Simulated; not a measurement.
# How long does ωB97 take for BSiH3OF2?

BSiH3OF2 (SMILES O[SiH2]B(F)F) has 8 atoms, and is taken here as neutral and with spin multiplicity 3, which need not be its ground state. A run at the ωB97/x2c-TZVPPall level (208 basis functions) needed 8.5 s, on 2 threads of an Arm Neoverse V1. Every run below took under a minute.

Neighbour distances include: Si–O 1.65 Å, B–Si 2.01 Å, B–F 1.32 to 1.33 Å, Si–H 1.43 to 1.54 Å. The geometry need not be a minimum. Single point with forces, run with an electronic-structure code. Settings: x2c-TZVPPall (208 functions); unrestricted. ωB97 took 8.5 s on 2 threads of an Arm Neoverse V1. Result: energy −591.94124 hartree, dipole 2.68 D.

Another geometry was used too. Neighbour distances include: Si–O 1.64 Å, B–Si 2.10 Å, B–F 1.28 to 1.38 Å, Si–H 1.44 to 1.51 Å. The geometry need not be a minimum. Single point with forces, run with an electronic-structure code. Settings: 6-31G* (80 functions); unrestricted. ωB97M-V took 14 s on 2 threads of an Arm Neoverse V1. Result: energy −590.85612 hartree, dipole 2.32 D.

The ωB97/x2c-TZVPPall run was launched with `dft run in.yaml --threads 2 --pin off --events-out ev --progress --plain --max-ram 4352MiB`.

Times are wall-clock times, each measured once on a shared host, where other jobs can slow it. The program was a development build of December 2026, and later builds may differ in speed. Unless noted, its times include a search for a lower state from other starts. The results hold for the settings shown, and need not be converged.
